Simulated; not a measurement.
# How long does r²SCAN take for GaSi2H4Cl?

GaSi2H4Cl has 8 atoms, and is taken here as neutral and with spin multiplicity 1. A run at the r²SCAN-D4/def2-SVP level (106 basis functions) finished in 1.1 s, on 2 threads of an Intel Xeon 6975P-C (Granite Rapids). Every run below took under ten seconds.

Neighbour distances include: Ga–Cl 2.39 Å, Ga–Si 2.42 Å, Si–Cl 2.46 Å, Si–Si 2.38 Å. Single points, computed with an electronic-structure code. Each one ran with 2 threads of an Intel Xeon 6975P-C (Granite Rapids).

| Method | Basis | Energy (hartree) | HOMO–LUMO gap (eV) | Wall time | Notes |
| --- | --- | --- | --- | --- | --- |
| r²SCAN-D4 | def2-SVP (106 functions) | −2965.77685 | 3.07 | 1.1 s | no search from other starts |
| HF | STO-3G (49 functions) | −2928.97711 | – | 0.40 s |  |

No cost ratio is given, since the runs differ in settings.

The r²SCAN-D4/def2-SVP run was launched with `dft run input.yaml --threads 2 --pin off --max-ram 4350MiB --events-out events.jsonl --progress --plain --runs-dir runs`.

Each time is the wall time of a single run on a shared host, where other jobs can slow it. The times of the program are those of a development build of December 2026. Unless noted, its times include a search for a lower state from other starts. Results belong to these settings; their convergence is not shown here.
